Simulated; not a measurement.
# The cost of calculations on C32H26

C32H26 (SMILES [H]C=Cc1ccc(C=Cc2ccc(C=Cc3ccc(C=Cc4ccccc4)cc3)cc2)cc1) has 58 atoms, and is taken here as neutral and with spin multiplicity 1. A run at the PBE0-D4/def2-TZVP level (1148 basis functions) finished in 16 s, on one NVIDIA H100 GPU and 2 threads of an AMD EPYC 7R13 (Zen 3), building on an earlier run.

Neighbour distances: C–C 1.34 to 1.46 Å, C–H 1.09 to 1.10 Å. Single points, computed with an electronic-structure code. Settings: def2-TZVP (1148 functions); no search from other starts; density fitting; started from an earlier run. Hardware for each run: one NVIDIA H100 GPU and 2 threads of an AMD EPYC 7R13 (Zen 3).

| Method | Energy (hartree) | HOMO–LUMO gap (eV) | Dipole (D) | Wall time | Notes |
| --- | --- | --- | --- | --- | --- |
| PBE-D4 | −1233.92423 | 1.76 | 0.40 | 18 s | also forces |
| r²SCAN-D4 | −1234.76296 | 1.90 | – | 17 s |  |
| PBE0-D4 | −1234.02648 | 3.07 | – | 16 s |  |

No ratio to PBE-D4 is drawn for r²SCAN-D4 or PBE0-D4, since the runs differ in settings. A busy host probably lengthened the run of PBE0-D4.

The PBE0-D4 run was launched with `dft run in.yaml --threads 2 --pin off --events-out ev --progress --plain --max-ram 32768MiB --backend cuda --devices 0, --max-vram 18GiB`.

Times are wall-clock times, each measured once on a shared host, where other jobs can slow it. Other jobs may have used the GPU too. The program was a development build of December 2026, and later builds may differ in speed. The results hold for the settings shown, and need not be converged.
